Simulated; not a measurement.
# C22H23F9O4S2: results and run times by method

C22H23F9O4S2 (SMILES CCCCOc1ccc([S+]2CCCC2)c2ccccc12.O=S(=O)([O-])C(F)(F)C(F)(F)C(F)(F)C(F)(F)F) has 60 atoms, and is taken here as neutral and with spin multiplicity 3, which need not be its ground state. A run at the PBE0-D4/def2-SVP level (641 basis functions) needed 15 s, on one NVIDIA H100 GPU and 2 threads of an AMD EPYC 7R13 (Zen 3).

Neighbour distances include: S–O 1.46 to 1.50 Å, C–S 1.78 to 1.88 Å, C–F 1.33 to 1.36 Å, C–O 1.34 to 1.43 Å. No bond of normal length joins C18H23OS and C4F9O3S, which come within 2.14 Å. Single points, computed with an electronic-structure code. Settings: def2-SVP (641 functions); unrestricted; no search from other starts; density fitting. Each run used one NVIDIA H100 GPU and 2 threads of an AMD EPYC 7R13 (Zen 3).

| Method | Energy (hartree) | Wall time | Notes |
| --- | --- | --- | --- |
| PBE-D4 | −2843.61854 | 8.5 s | started from an earlier run |
| PBE0-D4 | −2843.73593 | 15 s |  |

No ratio is drawn from the two times, since the runs differ in settings.

The PBE0-D4 run was launched with `dft run in.yaml --threads 2 --pin off --events-out ev --progress --plain --max-ram 20480MiB --backend cuda --devices 0, --max-vram 18GiB`.

Times are wall-clock times, each measured once on a host shared with other jobs, which makes it rough. Other jobs may have used the GPU too. The times of the program are those of a development build of December 2026. The results hold for the settings shown, and need not be converged.
